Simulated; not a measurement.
C4H9BBrN at 3 levels of theory: results, times and hardware

C4H9BBrN (SMILES BrBNC1CCC1) has 16 atoms, and is taken here as neutral and with spin multiplicity 1. A run at the CCSD(T)/def2-SVP level (161 basis functions) took 60 s, on 4 threads of an Arm Neoverse V1. Every run below took under five minutes.

Neighbour distances include: B–Br 1.94 Å, C–N 1.44 Å, C–C 1.55 Å, B–N 1.39 Å. Single points, computed with an electronic-structure code. Hardware for each run: 4 threads of an Arm Neoverse V1.

Method   Basis                       Energy (hartree)  Correlation energy (hartree)  Wall time  Notes
MP2      def2-TZVPP (360 functions)  −2809.66504       −1.26290                      12 s       15 frozen orbitals
CCSD(T)  def2-SVP (161 functions)    −2808.96816       −1.13689                      60 s       15 frozen orbitals

No ratio is drawn from the two times, since the runs differ in settings.

Another geometry was used too. Neighbour distances include: B–Br 1.89 Å, C–N 1.44 Å, C–C 1.54 Å, B–N 1.38 Å. Single point, run with an electronic-structure code. Settings: def2-SVP (161 functions); no search from other starts. r²SCAN-D4 took 2.5 s on 4 threads of an Arm Neoverse V1. Result: energy −2811.01458 hartree.

The CCSD(T)/def2-SVP run was launched with:
    dft run input.yaml --threads 4 --pin off --max-ram 7830MiB --events-out events.jsonl --progress --plain --runs-dir runs

Times are wall-clock times, each measured once on a shared host, where other jobs can slow it. The times of the program are those of a development build of December 2026. Unless noted, its times include a search for a lower state from other starts. Results belong to these settings; their convergence is not shown here.
